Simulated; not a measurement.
# AlGeSbHF: results and run times by method

AlGeSbHF (SMILES [F][AlH][Ge]#[Sb]) has 5 atoms, and is taken here as neutral and with spin multiplicity 1. A run at the CCSD(T)/def2-SVP level (95 basis functions) took 14 s, on 1 thread of an Arm Neoverse V2. Every run below took under a minute.

Neighbour distances: Ge–Sb 2.30 Å, Al–Ge 2.43 Å, Al–F 1.66 Å, Al–H 1.57 Å. Single points, computed with an electronic-structure code. Settings: core potential. Each one ran with 1 thread of an Arm Neoverse V2.

| Method | Basis | Energy (hartree) | Correlation energy (hartree) | Wall time | Notes |
| --- | --- | --- | --- | --- | --- |
| MP2 | def2-TZVPP (185 functions) | −2657.60330 | −0.91325 | 11 s | 19 frozen orbitals |
| CCSD(T) | def2-SVP (95 functions) | −2656.82044 | −0.61650 | 14 s | 19 frozen orbitals |

No ratio is drawn from the two times, since the runs differ in settings.

The CCSD(T)/def2-SVP run was launched with `dft run input.yaml --threads 1 --pin off --max-ram 2610MiB --events-out events.jsonl --progress --plain --runs-dir runs`.

Each time is the wall time of a single run on a host shared with other jobs, which makes it rough. The program was a development build of December 2026, and later builds may differ in speed. Unless noted, its times include a search for a lower state from other starts. Results belong to these settings; their convergence is not shown here.
